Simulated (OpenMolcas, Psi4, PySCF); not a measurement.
# What PBE and CCSD(T) cost for CHBrCl2

CHBrCl2 (SMILES ClC(Cl)Br) has 5 atoms, and is taken here as neutral and with spin multiplicity 3, which need not be its ground state. A run at the CCSD(T)/6-31G* level (84 basis functions) finished in 5.7 min in Psi4, on 1 thread of an Intel Xeon at 2.5 GHz (Skylake/Cascade Lake).

Neighbour distances: C–Br 1.93 Å, C–Cl 1.75 Å, C–H 1.08 Å. Single points, run with Psi4 1.11. Settings: 6-31G* (84 functions); unrestricted. Each run used 1 thread of an Intel Xeon at 2.5 GHz (Skylake/Cascade Lake).

| Method | Energy (hartree) | Correlation energy (hartree) | Dipole (D) | Wall time | Notes |
| --- | --- | --- | --- | --- | --- |
| PBE | −3531.91069 | – | 1.08 | 59 s | also forces |
| revPBE | −3532.32237 | – | 1.07 | 40 s |  |
| M06-L | −3532.59777 | – | 1.24 | 68 s |  |
| r²SCAN | −3532.61278 | – | 1.16 | 75 s |  |
| HF | −3529.30139 | – | 2.25 | 27 s | also forces |
| B3LYP | −3532.76241 | – | 1.18 | 45 s |  |
| HSE06 | −3532.08762 | – | 1.29 | 90 s |  |
| ωB97M-V | −3532.49721 | – | 2.12 | 4.0 min |  |
| DSD-PBEP86 | −3531.05806 | – | – | 42 s | 20 frozen orbitals; density fitting for correlation |
| MP2 | −3529.92086 | −0.61948 | – | 20 s | 20 frozen orbitals |
| MP3 | −3529.94547 | −0.64408 | – | 32 s | 20 frozen orbitals |
| CCSD(T) | −3529.97029 | −0.66890 | – | 5.7 min | 20 frozen orbitals |

At the same numerical settings on the same kind of machine, M06-L took about 1.7 times as long as revPBE, and ωB97M-V about 6.0 times. No ratio to revPBE is drawn for some of the others, since the runs differ in settings. MP2 gives 93 % of the correlation energy of CCSD(T).

The geometry is the same as above. Single points, computed with PySCF 2.14.0. Settings: 6-31G* (84 functions); unrestricted. Each one ran with 1 thread of an Arm Neoverse V1.

| Method | Energy (hartree) | Correlation energy (hartree) | Dipole (D) | Notes |
| --- | --- | --- | --- | --- |
| PBE | −3531.91069 | – | 1.08 |  |
| r²SCAN | −3532.61272 | – | 1.17 |  |
| B3LYP | −3532.76241 | – | 1.18 |  |
| B2PLYP | −3531.96020 | – | – | 20 frozen orbitals |
| CCSD(T) | −3529.97029 | −0.66890 | – | 20 frozen orbitals |

The geometry is the same as above. Single points, computed with OpenMolcas 26.06. Settings: 6-31G* (84 functions). Hardware for each run: 1 thread of an Arm Neoverse V1.

| Method | Energy (hartree) | Dipole (D) | Notes |
| --- | --- | --- | --- |
| PBE | −3531.91069 | 1.08 | unrestricted |
| r²SCAN | −3532.61283 | 1.16 | unrestricted |
| HF | −3529.30336 | 2.08 | unrestricted |
| B3LYP | −3532.76241 | 1.18 | unrestricted |
| CCSD(T) | −3529.97439 | – | 20 frozen orbitals; restricted open-shell |

The CCSD(T) (Psi4) run was launched with `python run.py`.

Each time is the wall time of a single run on a shared host, where other jobs can slow it. Results belong to these settings; their convergence is not shown here.
